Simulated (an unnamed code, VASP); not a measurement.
# What PBE and r²SCAN cost for Ta3Si

The system is a periodic cell of composition Ta3Si. A relaxation of cell and atoms at the r²SCAN level (32 atoms, 4×4×8 k mesh) took 38 min in the unnamed code, on 1 thread of an AMD EPYC 7R43 (Zen 3).

Starting cell: 32 atoms, space group P4_2/n, edges of 10.174, 10.174 and 5.196 Å, angles of 90°, 16.81 Å³ per atom. Relaxations of cell and atoms, run with the unnamed code. Settings: a 4×4×8 k mesh; no spin polarisation.

| Method | Basis | Relaxed volume (Å³/atom) | Gap (eV) | Wall time | Hardware | Notes |
| --- | --- | --- | --- | --- | --- | --- |
| PBE | PAW, 420 eV | 17.00 | none | 5.4 min | 4 threads, Intel Xeon 6975P-C (Granite Rapids) | also fields on a grid |
| PBEsol | PAW, 420 eV | 16.53 | none | 17 min | 4 threads, Intel Xeon at 2.5 GHz (Skylake/Cascade Lake) |  |
| r²SCAN | PAW, 500 eV | 16.78 | none | 38 min | 1 thread, AMD EPYC 7R43 (Zen 3) |  |

No ratio to PBE is drawn for r²SCAN, since the runs differ in hardware and settings.

The cell is the same as at the start above. Single points with forces and stress, computed with VASP 6.6.1. Settings: plane waves to 520 eV with PAW (Si, Ta_pv); a 2×2×4 k mesh; no spin polarisation.

| Method | Gap (eV) | Pressure (GPa) | Largest force (eV/Å) |
| --- | --- | --- | --- |
| PBEsol | none | −3.4 | 0.180 |
| r²SCAN | none | 0.0 | 0.120 |

The r²SCAN (unnamed code) run was launched with `dft run input.yaml --threads 1 --pin off --max-ram 3072MiB --backend cpu --events-out ev --progress --plain --runs-dir out`.

Times are wall-clock times, each measured once on a shared host, where other jobs can slow it. The unnamed code was a development build of December 2026, and later builds may differ in speed. Results belong to these settings; their convergence is not shown here.
